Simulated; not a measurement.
# What PBE0 and CCSD(T) cost for CHF2KS

CHF2KS has 6 atoms, and is taken here as neutral and with spin multiplicity 1. A run at the CCSD(T)/def2-SVP level (89 basis functions) finished in 8.4 s, on 1 thread of an Arm Neoverse V2. Every run below took under a minute.

Neighbour distances include: K–S 2.95 Å, K–F 2.67 to 2.68 Å, K–C 2.87 Å, C–S 1.74 Å. Single points, run with an electronic-structure code. Each one ran with 1 thread of an Arm Neoverse V2.
- PBE0 (def2-TZVPD, 208 functions; also forces): 15 s; energy −1236.14145 hartree, HOMO–LUMO gap 4.41 eV, dipole 8.36 D
- MP2 (def2-TZVPP, 182 functions; 13 frozen orbitals): 6.0 s; energy −1235.18265 hartree, correlation energy −1.00659 hartree
- CCSD(T) (def2-SVP, 89 functions; 13 frozen orbitals): 8.4 s; energy −1234.39423 hartree, correlation energy −0.72556 hartree

No ratio to PBE0/def2-TZVPD is drawn for MP2/def2-TZVPP or CCSD(T)/def2-SVP, since the runs differ in settings.

The CCSD(T)/def2-SVP run was launched with `dft run input.yaml --threads 1 --pin off --max-ram 2610MiB --events-out events.jsonl --progress --plain --runs-dir runs`.

Times are wall-clock times, each measured once on a host shared with other jobs, which makes it rough. The times of the program are those of a development build of December 2026. Unless noted, its times include a search for a lower state from other starts. The results hold for the settings shown, and need not be converged.
